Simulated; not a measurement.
# WSi2: results and run times by method

The system is a crystal of composition WSi2. A relaxation of cell and atoms at the r²SCAN level (6 atoms, 4×4×6 k mesh) finished in 3.4 min, on 1 thread of an Arm Neoverse V2. Every run below took under five minutes.

Starting cell: 6 atoms, space group Pnnm, edges of 4.950, 5.100 and 3.332 Å, angles of 90°, 14.02 Å³ per atom. Relaxations of cell and atoms, run with an electronic-structure code. Settings: a 4×4×6 k mesh; no spin polarisation.

| Method | Basis | Relaxed volume (Å³/atom) | Gap (eV) | Wall time | Hardware |
| --- | --- | --- | --- | --- | --- |
| PBE | PAW, 420 eV | 19.56 | none | 2.8 min | 1 thread, Intel Xeon Platinum 8259CL (Cascade Lake) |
| r²SCAN | PAW, 500 eV | 19.36 | none | 3.4 min | 1 thread, Arm Neoverse V2 |

No ratio is drawn from the two times, since the runs differ in hardware and settings.

The r²SCAN run was launched with `dft run input.yaml --threads 1 --pin off --max-ram 3072MiB --backend cpu --events-out ev --progress --plain --runs-dir out`.

Each time is the wall time of a single run on a shared host, where other jobs can slow it. The program was a development build of December 2026, and later builds may differ in speed. The results hold for the settings shown, and need not be converged.
